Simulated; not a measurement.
ZrHOClF2: results and run times by method

ZrHOClF2 (SMILES [OH][Zr]([F])([F])[Cl]) has 6 atoms, and is taken here as neutral and with spin multiplicity 1. A run at the CCSD(T)/def2-TZVPP level (205 basis functions) took 2.1 min, on 4 threads of an Arm Neoverse V1. Every run below took under five minutes.

Neighbour distances: Zr–Cl 2.35 Å, Zr–F 1.90 Å, Zr–O 1.89 Å, O–H 0.95 Å. Single points, computed with an electronic-structure code. Settings: core potential. Each run used 4 threads of an Arm Neoverse V1.

Method     Basis                       Energy (hartree)  Correlation energy (hartree)  HOMO–LUMO gap (eV)  Dipole (D)  Wall time  Notes
BLYP-D4    def2-TZVPP (205 functions)  −783.20355        –                             5.94                –           1.9 s
revPBE-D4  def2-TZVPP (205 functions)  −783.11192        –                             6.01                –           1.7 s
B97M-V     def2-TZVPP (205 functions)  −783.03741        –                             6.66                –           8.5 s
r²SCAN-D4  def2-TZVPP (205 functions)  −783.12300        –                             6.55                2.80        4.6 s      also forces
HSE06-D4   def2-TZVPP (205 functions)  −782.78721        –                             7.53                –           2.4 s
PBE0-D4    def2-TZVPP (205 functions)  −782.80749        –                             8.32                –           2.2 s
ωB97X-V    def2-TZVPP (205 functions)  −783.04600        –                             12.84               –           6.5 s
PBE-QIDH   def2-TZVPP (205 functions)  −782.63071        –                             –                   –           4.2 s      8 frozen orbitals
MP2        def2-QZVPP (352 functions)  −782.27599        −1.41626                      –                   –           9.5 s      8 frozen orbitals
RPA@PBE    def2-TZVPP (205 functions)  −782.66057        −1.91887                      –                   –           4.2 s      8 frozen orbitals
CCSD(T)    def2-TZVPP (205 functions)  −782.16171        −1.33226                      –                   –           2.1 min    8 frozen orbitals

On like hardware and at like settings, PBE-QIDH/def2-TZVPP took about 2.2 times as long as BLYP-D4/def2-TZVPP, RPA@PBE/def2-TZVPP about 2.2 times and CCSD(T)/def2-TZVPP about 67 times. No ratio to BLYP-D4/def2-TZVPP is drawn for r²SCAN-D4/def2-TZVPP or MP2/def2-QZVPP, since the runs differ in settings.

The CCSD(T)/def2-TZVPP run was launched with:
    dft run in.yaml --threads 4 --pin off --events-out ev --progress --plain --max-ram 10444MiB

Each time is the wall time of a single run on a shared host, where other jobs can slow it. The program was a development build of December 2026, and later builds may differ in speed. Unless noted, its times include a search for a lower state from other starts. The results hold for the settings shown, and need not be converged.
